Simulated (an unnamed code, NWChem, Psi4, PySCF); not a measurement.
# C2H2S at 19 levels of theory: results, times and hardware

C2H2S has 5 atoms, and is taken here with a charge of −1 and with spin multiplicity 2. A run at the CCSD(T)/def2-SVPD level (83 basis functions) took 42 s in the unnamed code, on 1 thread of an Arm Neoverse V1.

Neighbour distances: C–S 1.68 Å, C–C 1.20 Å, S–H 1.35 Å, C–H 1.06 Å. Single points, computed with the unnamed code. Settings: unrestricted. Each run used 1 thread of an Arm Neoverse V1.

| Method | Basis | Energy (hartree) | Correlation energy (hartree) | Wall time | Notes |
| --- | --- | --- | --- | --- | --- |
| BLYP | def2-SVPD (83 functions) | −475.27242 | – | 11 s |  |
| PBE | def2-SVPD (83 functions) | −475.03359 | – | 12 s |  |
| r²SCAN | def2-SVPD (83 functions) | −475.22446 | – | 26 s |  |
| HF | def2-SVPD (83 functions) | −474.10165 | – | 7.5 s |  |
| B3LYP | def2-SVPD (83 functions) | −475.32286 | – | 16 s |  |
| PBE0 | def2-SVPD (83 functions) | −475.06424 | – | 17 s |  |
| ωB97M-V | def2-SVPD (83 functions) | −475.23882 | – | 2.2 min |  |
| PBE-QIDH | def2-SVPD (83 functions) | −474.92998 | – | 16 s | 7 frozen orbitals |
| MP2 | def2-SVPD (83 functions) | −474.51920 | −0.41755 | 6.9 s | 7 frozen orbitals |
| RPA@PBE | def2-SVPD (83 functions) | −474.74893 | −0.67885 | 18 s | 7 frozen orbitals |
| CCSD(T) | def2-SVPD (83 functions) | −474.56543 | −0.46379 | 42 s | 7 frozen orbitals |
| CCSDT | STO-3G (21 functions) | −468.87269 | −0.17030 | 1.5 s | 7 frozen orbitals |
| CCSDT(Q) | STO-3G (21 functions) | −468.87341 | −0.17102 | 1.9 s | 7 frozen orbitals |
| CCSDTQ | STO-3G (21 functions) | −468.87347 | −0.17108 | 90 s | 7 frozen orbitals |
| full CI | STO-3G (21 functions) | −468.87351 | – | 91 s | 7 frozen orbitals |

No ratio to PBE/def2-SVPD is drawn for the higher levels, because of different settings or searches for a lower state. The highest filled level lies above zero in at least one run, where the extra charge is then held only by the finite basis. MP2/def2-SVPD gives 90 % of the correlation energy of CCSD(T)/def2-SVPD. The T1 diagnostic reaches 0.047, so coupled cluster is less dependable here than usual.

The geometry is the same as above. Single points, run with Psi4 1.11. Settings: def2-SVPD (83 functions); unrestricted.

| Method | Energy (hartree) | Correlation energy (hartree) | Hardware | Notes |
| --- | --- | --- | --- | --- |
| revPBE | −475.21457 | – | 1 thread, Intel Xeon 6975P-C (Granite Rapids) | also forces |
| r²SCAN | −475.22449 | – | 1 thread, Intel Xeon 6975P-C (Granite Rapids) |  |
| PBE0 | −475.06424 | – | 1 thread, Intel Xeon 6975P-C (Granite Rapids) | also forces |
| DSD-PBEP86 | −474.80921 | – | 1 thread, AMD EPYC 7R43 (Zen 3) | 7 frozen orbitals; density fitting for correlation |
| MP3 | −474.53781 | −0.43617 | 1 thread, AMD EPYC 7R43 (Zen 3) | 7 frozen orbitals |
| CCSD(T) | −474.56543 | −0.46379 | 1 thread, Intel Xeon 6975P-C (Granite Rapids) | 7 frozen orbitals |

The highest filled level lies above zero in at least one run, where the extra charge is then held only by the finite basis. The T1 diagnostic reaches 0.067, so coupled cluster is less dependable here than usual.

The geometry is the same as above. Single points, run with PySCF 2.14.0. Settings: def2-SVPD (83 functions); unrestricted. Each one ran with 1 thread of an Arm Neoverse V1.

| Method | Energy (hartree) | Correlation energy (hartree) | Notes |
| --- | --- | --- | --- |
| PBE | −475.03359 | – |  |
| r²SCAN | −475.22446 | – |  |
| B3LYP | −475.32286 | – |  |
| B2PLYP | −475.07923 | – | 7 frozen orbitals |
| CCSD(T) | −474.56543 | −0.46379 | 7 frozen orbitals |

The highest filled level lies above zero in at least one run, where the extra charge is then held only by the finite basis. The T1 diagnostic reaches 0.047, so coupled cluster is less dependable here than usual.

The geometry is the same as above. Single points, run with NWChem 7.3.0. Settings: def2-SVPD (83 functions); unrestricted.

| Method | Energy (hartree) | Correlation energy (hartree) | Hardware | Notes |
| --- | --- | --- | --- | --- |
| PBE | −475.03359 | – | 1 thread, Intel Xeon Platinum 8559C (Emerald Rapids) |  |
| r²SCAN | −475.22446 | – | 1 thread, Intel Xeon Platinum 8559C (Emerald Rapids) |  |
| HF | −474.10165 | – | 1 thread, Intel Xeon Platinum 8488C (Sapphire Rapids) |  |
| B3LYP | −475.32286 | – | 1 thread, Intel Xeon Platinum 8559C (Emerald Rapids) |  |
| B2PLYP | −475.07923 | – | 1 thread, Intel Xeon Platinum 8488C (Sapphire Rapids) | 7 frozen orbitals |
| MP2 | −474.51920 | −0.41755 | 1 thread, Intel Xeon Platinum 8488C (Sapphire Rapids) | 7 frozen orbitals |
| MP3 | −474.53781 | −0.43617 | 1 thread, Intel Xeon Platinum 8488C (Sapphire Rapids) | 7 frozen orbitals |
| CCSD(T) | −474.56543 | −0.46379 | 1 thread, AMD EPYC 7R43 (Zen 3) | 7 frozen orbitals |

The highest filled level lies above zero in at least one run, where the extra charge is then held only by the finite basis. MP2 gives 90 % of the correlation energy of CCSD(T).

The CCSD(T)/def2-SVPD (unnamed code) run was launched with `dft run input.yaml --threads 1 --pin off --max-ram 3480MiB --events-out events.jsonl --progress --plain --runs-dir runs`.

Times are wall-clock times, each measured once on a host shared with other jobs, which makes it rough. The times of the unnamed code are those of a development build of December 2026. Unless noted, its times include a search for a lower state from other starts. Results belong to these settings; their convergence is not shown here.
